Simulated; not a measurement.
# Timings for Zr16O31Br: PBE and r²SCAN

The system is a supercell of composition Zr16O31Br with a charge of +1 per cell. A run at the r²SCAN level (48 atoms, 3×3×3 k mesh) finished in 3.5 min, on 4 threads of an Arm Neoverse V1. Every run below took under ten minutes.

Starting cell: 48 atoms, edges of 8.895 Å, angles of 107.5°, 110.5° and 110.4°, 11.28 Å³ per atom. Relaxation of the atoms, run with an electronic-structure code. Further output: populations and field gradients. Settings: plane waves to 420 eV with PAW; a 3×3×3 k mesh; no spin polarisation. PBE took 9.3 min on 4 threads of an Arm Neoverse V1. Result: gap 3.70 eV.

Cell: 48 atoms, edges of 8.895 Å, angles of 107.5°, 110.5° and 110.4°, 11.28 Å³ per atom. Its atoms' positions may differ from those above. Single point with forces, stress, populations and field gradients, run with an electronic-structure code. Settings: plane waves to 500 eV with PAW; a 3×3×3 k mesh; no spin polarisation. r²SCAN took 3.5 min on 4 threads of an Arm Neoverse V1. Result: gap 4.17 eV, largest force 0.136 eV/Å.

The r²SCAN run was launched with `dft run input.yaml --threads 4 --pin off --max-ram 8192MiB --backend cpu --events-out ev --progress --plain --runs-dir out`.

Each time is the wall time of a single run on a shared host, where other jobs can slow it. The times of the program are those of a development build of December 2026. Gaps lie between the cell's highest filled and lowest empty level on the k mesh. The results hold for the settings shown, and need not be converged.
